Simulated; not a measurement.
CH2FInOSe: results and run times by method

CH2FInOSe has 7 atoms, and is taken here with a charge of +1 and with spin multiplicity 2. A run at the LC-ωPBE/def2-SVP level (110 basis functions) took 13 s, on 4 threads of an Arm Neoverse N1. Every run below took under a minute.

Neighbour distances include: In–Se 2.46 Å, In–F 1.92 Å, In–O 2.03 Å, In–C 2.66 Å. Single points with forces, run with an electronic-structure code. Hardware for each run: 4 threads of an Arm Neoverse N1.

Method      Basis                       Energy (hartree)  Wall time  Notes
LDA         STO-3G (62 functions)       −8260.18638       2.1 s      unrestricted; no search from other starts
PBE-D3(BJ)  def2-TZVPP (219 functions)  −2805.30926       24 s       restricted open-shell; core potential

No ratio is drawn from the two times, since the runs differ in settings.

Another geometry was used too. Neighbour distances include: In–Se 2.28 Å, In–F 1.95 Å, In–O 2.19 Å, In–C 2.48 Å. The geometry need not be a minimum. Single point with forces, run with an electronic-structure code. Settings: def2-SVP (110 functions); unrestricted; core potential. LC-ωPBE took 13 s on 4 threads of an Arm Neoverse N1. Result: energy −2804.80599 hartree.

The LC-ωPBE/def2-SVP run was launched with:
    dft run in.yaml --threads 4 --pin off --events-out ev --progress --plain --max-ram 10444MiB

Times are wall-clock times, each measured once on a shared host, where other jobs can slow it. The program was a development build of December 2026, and later builds may differ in speed. Unless noted, its times include a search for a lower state from other starts. Results belong to these settings; their convergence is not shown here.
